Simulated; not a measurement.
Timings for C3H7FS: PBE, CCSD(T) and more

C3H7FS (SMILES CC(C)(F)S) has 12 atoms, and is taken here as neutral and with spin multiplicity 1. A run at the CCSD(T)/def2-TZVPP level (264 basis functions) needed 3.2 min, on 4 threads of an Arm Neoverse V2.

Neighbour distances include: C–S 1.84 Å, C–F 1.39 Å, C–C 1.51 Å, S–H 1.34 Å. Single points, computed with an electronic-structure code. Each one ran with 4 threads of an Arm Neoverse V2.

Method     Basis                       Energy (hartree)  Correlation energy (hartree)  HOMO–LUMO gap (eV)  Dipole (D)  Wall time  Notes
PBE-D4     def2-TZVPP (264 functions)  −616.24650        –                             4.92                2.53        3.0 s      also forces
r²SCAN-D4  def2-TZVPP (264 functions)  −616.53157        –                             5.51                2.66        5.5 s      also forces
PBE0-D4    def2-TZVPP (264 functions)  −616.29838        –                             7.17                –           3.3 s
ωB97M-V    def2-TZVPP (264 functions)  −616.55742        –                             11.24               2.62        12 s       also forces
ωB97X-V    def2-TZVPP (264 functions)  −616.54665        –                             11.68               –           7.5 s
B2PLYP     def2-TZVPP (264 functions)  −616.37596        –                             –                   –           6.0 s      9 frozen orbitals
MP2        def2-QZVPP (508 functions)  −615.79579        −1.02562                      –                   –           25 s       9 frozen orbitals
CCSD(T)    def2-TZVPP (264 functions)  −615.78840        −1.03942                      –                   –           3.2 min    9 frozen orbitals

At the same numerical settings on the same kind of machine, r²SCAN-D4/def2-TZVPP took about 1.9 times as long as PBE-D4/def2-TZVPP, and ωB97M-V/def2-TZVPP about 3.9 times. No ratio to PBE-D4/def2-TZVPP is drawn for the other higher levels, since the runs differ in settings.

The CCSD(T)/def2-TZVPP run was launched with:
    dft run in.yaml --threads 4 --pin off --events-out ev --progress --plain --max-ram 10444MiB

Each time is the wall time of a single run on a host shared with other jobs, which makes it rough. The times of the program are those of a development build of December 2026. Unless noted, its times include a search for a lower state from other starts. Results belong to these settings; their convergence is not shown here.
